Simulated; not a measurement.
# The cost of calculations on Cd4Te4

Cd4Te4 has 8 atoms, and is taken here as neutral and with spin multiplicity 1. A run at the RPA@PBE/def2-SVP level (228 basis functions) needed 20 s, on 4 threads of an Arm Neoverse V2, building on an earlier run. Every run below took under a minute.

Neighbour distances: Cd–Te 2.67 Å. Single points, run with an electronic-structure code. Settings: no search from other starts; core potential; started from an earlier run. Each run used 4 threads of an Arm Neoverse V2.

| Method | Basis | Energy (hartree) | Correlation energy (hartree) | HOMO–LUMO gap (eV) | Wall time | Notes |
| --- | --- | --- | --- | --- | --- | --- |
| PBE-D4 | def2-SVP (228 functions) | −1743.32646 | – | 2.27 | 5.5 s |  |
| r²SCAN-D4 | def2-TZVP (360 functions) | −1744.18278 | – | 2.61 | 19 s |  |
| B3LYP-D4 | def2-TZVP (360 functions) | −1744.12393 | – | 3.43 | 22 s |  |
| PBE0-D4 | def2-SVP (228 functions) | −1743.36793 | – | 3.78 | 12 s |  |
| MP2 | def2-SVP (228 functions) | −1737.59457 | −1.94100 | – | 13 s | 16 frozen orbitals |
| RPA@PBE | def2-SVP (228 functions) | −1738.17286 | −2.64692 | – | 20 s | 16 frozen orbitals |

No ratio to PBE-D4/def2-SVP is drawn for the higher levels, because of different settings or a start from an earlier run.

The RPA@PBE/def2-SVP run was launched with `dft run in.yaml --threads 4 --pin off --events-out ev --progress --plain --max-ram 4787MiB`.

Each time is the wall time of a single run on a host shared with other jobs, which makes it rough. The times of the program are those of a development build of December 2026. Results belong to these settings; their convergence is not shown here.
